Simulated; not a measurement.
Ga3Sb2As at 3 levels of theory: results, times and hardware

The system is a crystal of composition Ga3Sb2As. A run at the HSE06 level (6 atoms, 4×4×4 k mesh) finished in 4.9 min, on 4 threads of an Arm Neoverse V2. Every run below took under ten minutes.

Cell: 6 atoms, space group Imm2, edges of 7.320 Å, angles of 146.4°, 60° and 131.9°, 26.70 Å³ per atom. Single points with forces, stress and bands on a path, computed with an electronic-structure code. Settings: no spin polarisation. Each one ran with 4 threads of an Arm Neoverse V2.

Method  Basis        k mesh  Gap (eV)  Pressure (GPa)  Largest force (eV/Å)  Wall time  Notes
PBE     PAW, 420 eV  8×8×8   none      2.2             0.045                 40 s
r²SCAN  PAW, 500 eV  8×8×8   0.34      0.0             0.003                 45 s
HSE06   PAW, 420 eV  4×4×4   0.71      0.3             0.028                 4.9 min    also fields on a grid

No ratio to PBE is drawn for r²SCAN or HSE06, since the runs differ in settings.

Starting cell: 6 atoms, space group Imm2, edges of 7.419 Å, angles of 146.4°, 60° and 131.9°, 27.79 Å³ per atom. Relaxation of cell and atoms, run with an electronic-structure code. Settings: plane waves to 500 eV with PAW; a 6×6×6 k mesh; no spin polarisation. r²SCAN took 96 s on 4 threads of an Arm Neoverse V2. Result: relaxed volume 26.70 Å³/atom, gap 0.34 eV.

The HSE06 run was launched with:
    dft run input.yaml --threads 4 --pin off --max-ram 6451MiB --backend cpu --events-out ev --progress --plain --runs-dir out

Times are wall-clock times, each measured once on a shared host, where other jobs can slow it. The times of the program are those of a development build of December 2026. Gaps are read on the k mesh, which can miss the band edges. Results belong to these settings; their convergence is not shown here.
